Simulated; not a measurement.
# What PBEsol and MP2 cost for C5H10

C5H10 has 15 atoms, and is taken here with a charge of −1 and with spin multiplicity 2. A run at the MP2/def2-SVP level (120 basis functions) took 17 s, on 1 thread of an Arm Neoverse V2. Every run below took under a minute.

Neighbour distances: C–C 1.50 to 1.51 Å, C–H 1.08 to 1.09 Å. Single point, computed with an electronic-structure code. Settings: def2-SVP (120 functions); unrestricted. MP2 (5 frozen orbitals) took 17 s on 1 thread of an Arm Neoverse V2. Result: energy −195.56896 hartree, correlation energy −0.74330 hartree.

Another geometry was used too. Neighbour distances: C–C 1.49 to 1.61 Å, C–H 1.03 to 1.18 Å. The geometry need not be a minimum. Single point with forces, run with an electronic-structure code. Settings: x2c-TZVPPall (295 functions); unrestricted; no search from other starts. PBEsol-D3(BJ)-ATM took 24 s on 4 threads of an Arm Neoverse V1. Result: energy −195.42210 hartree.

The MP2/def2-SVP run was launched with `dft run input.yaml --threads 1 --pin off --max-ram 3480MiB --events-out events.jsonl --progress --plain --runs-dir runs`.

Each time is the wall time of a single run on a shared host, where other jobs can slow it. The program was a development build of December 2026, and later builds may differ in speed. Unless noted, its times include a search for a lower state from other starts. Results belong to these settings; their convergence is not shown here.
